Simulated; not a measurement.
The cost of calculations on C2H8AsN

C2H8AsN (SMILES CN[AsH]C) has 12 atoms, and is taken here as neutral and with spin multiplicity 1. A run at the CCSD(T)/def2-TZVPP level (253 basis functions) finished in 2.7 min, on 4 threads of an Arm Neoverse V2. Every run below took under five minutes.

Neighbour distances include: As–N 1.85 Å, C–As 1.96 Å, C–N 1.45 Å, As–H 1.54 Å. Single points, computed with an electronic-structure code. Each run used 4 threads of an Arm Neoverse V2.

Method     Basis                       Energy (hartree)  Correlation energy (hartree)  HOMO–LUMO gap (eV)  Dipole (D)  Wall time  Notes
PBE-D4     def2-TZVPP (253 functions)  −2371.18235       –                             4.88                1.07        2.0 s      also forces
r²SCAN-D4  def2-TZVPP (253 functions)  −2371.60493       –                             5.48                1.14        4.0 s      also forces
B3LYP-D4   def2-TZVPP (253 functions)  −2371.76085       –                             6.63                1.02        3.8 s      also forces
PBE0-D4    def2-TZVPP (253 functions)  −2371.26590       –                             7.12                –           2.3 s
ωB97X-V    def2-TZVPP (253 functions)  −2371.45009       –                             11.51               –           8.0 s
B2PLYP     def2-TZVPP (253 functions)  −2371.19946       –                             –                   –           4.4 s      12 frozen orbitals
MP2        def2-QZVPP (500 functions)  −2370.29984       −1.16546                      –                   –           20 s       12 frozen orbitals
CCSD(T)    def2-TZVPP (253 functions)  −2370.00043       −0.91824                      –                   –           2.7 min    12 frozen orbitals

On like hardware and at like settings, r²SCAN-D4/def2-TZVPP took about 1.9 times as long as PBE-D4/def2-TZVPP, and B3LYP-D4/def2-TZVPP about 1.8 times. No ratio to PBE-D4/def2-TZVPP is drawn for the other higher levels, since the runs differ in settings.

The CCSD(T)/def2-TZVPP run was launched with:
    dft run in.yaml --threads 4 --pin off --events-out ev --progress --plain --max-ram 10444MiB

Each time is the wall time of a single run on a host shared with other jobs, which makes it rough. The times of the program are those of a development build of December 2026. Unless noted, its times include a search for a lower state from other starts. The results hold for the settings shown, and need not be converged.
